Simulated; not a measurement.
# What PBE0 and CCSD(T) cost for CH2CaMgSi

CH2CaMgSi has 6 atoms, and is taken here as neutral and with spin multiplicity 1. A run at the CCSD(T)/def2-TZVP level (148 basis functions) needed 46 s, on 1 thread of an Intel Xeon Platinum 8375C (Ice Lake). Every run below took under a minute.

Neighbour distances include: Ca–Si 3.42 Å, Ca–Mg 3.93 Å, Ca–C 2.32 Å, Si–C 1.69 Å. Single points, run with an electronic-structure code. Each one ran with 1 thread of an Intel Xeon Platinum 8375C (Ice Lake).

| Method | Basis | Energy (hartree) | Correlation energy (hartree) | HOMO–LUMO gap (eV) | Dipole (D) | Wall time | Notes |
| --- | --- | --- | --- | --- | --- | --- | --- |
| PBE0 | def2-TZVPD (169 functions) | −1205.94332 | – | 4.23 | 3.00 | 9.9 s | also forces |
| CCSD(T) | def2-TZVP (148 functions) | −1205.00899 | −0.74278 | – | – | 46 s | 12 frozen orbitals |

No ratio is drawn from the two times, since the runs differ in settings.

The CCSD(T)/def2-TZVP run was launched with `dft run input.yaml --threads 1 --pin off --max-ram 2610MiB --events-out events.jsonl --progress --plain --runs-dir runs`.

Times are wall-clock times, each measured once on a host shared with other jobs, which makes it rough. The times of the program are those of a development build of December 2026. Unless noted, its times include a search for a lower state from other starts. The results hold for the settings shown, and need not be converged.
